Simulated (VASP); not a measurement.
# How long does r²SCAN take for Zr?

The system is a crystal of composition Zr. A run at the r²SCAN level (8 atoms, 4×4×4 k mesh) needed 5.2 min in VASP, with 1 MPI rank on an Intel Xeon Platinum 8559C (Emerald Rapids). Every run below took under ten minutes.

Cell: 8 atoms, space group Pm-3n, edges of 5.754 Å, angles of 90°, 23.82 Å³ per atom. Single points, run with VASP 6.6.1. Settings: plane waves to 520 eV with PAW (Zr_sv); a 4×4×4 k mesh; no spin polarisation.

| Method | Gap (eV) | Pressure (GPa) | Wall time | Hardware |
| --- | --- | --- | --- | --- |
| PBE | none | −3.0 | 3.3 min | 1 MPI rank, Intel Xeon Platinum 8259CL (Cascade Lake) |
| r²SCAN | none | −2.8 | 5.2 min | 1 MPI rank, Intel Xeon Platinum 8559C (Emerald Rapids) |

No ratio is drawn from the two times, since the runs differ in hardware and settings. The time of r²SCAN includes a first step with PBE, which took 83 s.

Each step of the r²SCAN run was launched with `mpirun -np 1 vasp_std > vasp.out`.

Each time is the wall time of a single run on a host shared with other jobs, which makes it rough. The results hold for the settings shown, and need not be converged.
